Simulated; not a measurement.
# How long does CCSD(T) take for C3H9FSeSi?

C3H9FSeSi (SMILES CC(C)([SeH])[SiH2]F) has 15 atoms, and is taken here as neutral and with spin multiplicity 1. A run at the CCSD(T)/def2-SVP level (151 basis functions) took 33 s, on 4 threads of an Arm Neoverse V2.

Neighbour distances include: C–Se 2.01 Å, Si–F 1.64 Å, Si–C 1.89 Å, C–C 1.53 Å. Single points, computed with an electronic-structure code. Each run used 4 threads of an Arm Neoverse V2.

| Method | Basis | Energy (hartree) | Correlation energy (hartree) | Wall time | Notes |
| --- | --- | --- | --- | --- | --- |
| MP2 | def2-TZVPP (340 functions) | −2908.40383 | −1.18427 | 9.0 s | 18 frozen orbitals |
| CCSD(T) | def2-SVP (151 functions) | −2907.60561 | −1.04702 | 33 s | 18 frozen orbitals |

No cost ratio is given, since the runs differ in settings.

Another geometry was used too. Neighbour distances include: C–Se 2.02 Å, Si–F 1.61 Å, Si–C 1.92 Å, C–C 1.52 Å. Single point, computed with an electronic-structure code. Settings: def2-SVP (151 functions); no search from other starts. r²SCAN-D4 took 1.8 s on 4 threads of an Arm Neoverse V2. Result: energy −2909.98059 hartree.

The CCSD(T)/def2-SVP run was launched with `dft run input.yaml --threads 4 --pin off --max-ram 7830MiB --events-out events.jsonl --progress --plain --runs-dir runs`.

Times are wall-clock times, each measured once on a shared host, where other jobs can slow it. The times of the program are those of a development build of December 2026. Unless noted, its times include a search for a lower state from other starts. Results belong to these settings; their convergence is not shown here.
